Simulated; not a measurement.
How long does r²SCAN take for C7H5Br?

C7H5Br (SMILES BrC1=CC=CC12C=C2) has 13 atoms, and is taken here as neutral and with spin multiplicity 1. A run at the r²SCAN-D4/def2-SVP level (155 basis functions) finished in 2.3 s, on 4 threads of an Arm Neoverse V1. Every run below took under ten seconds.

Neighbour distances: C–Br 1.88 Å, C–C 1.29 to 1.52 Å, C–H 1.06 to 1.07 Å. Single points, run with an electronic-structure code. Each one ran with 4 threads of an Arm Neoverse V1.

Method     Basis                     Energy (hartree)  Wall time  Notes
r²SCAN-D4  def2-SVP (155 functions)  −2843.10772       2.3 s      no search from other starts
HF         STO-3G (58 functions)     −2809.23826       0.28 s

No cost ratio is given, since the runs differ in settings.

The r²SCAN-D4/def2-SVP run was launched with:
    dft run input.yaml --threads 4 --pin off --max-ram 7830MiB --events-out events.jsonl --progress --plain --runs-dir runs

Each time is the wall time of a single run on a host shared with other jobs, which makes it rough. The times of the program are those of a development build of December 2026. Unless noted, its times include a search for a lower state from other starts. The results hold for the settings shown, and need not be converged.
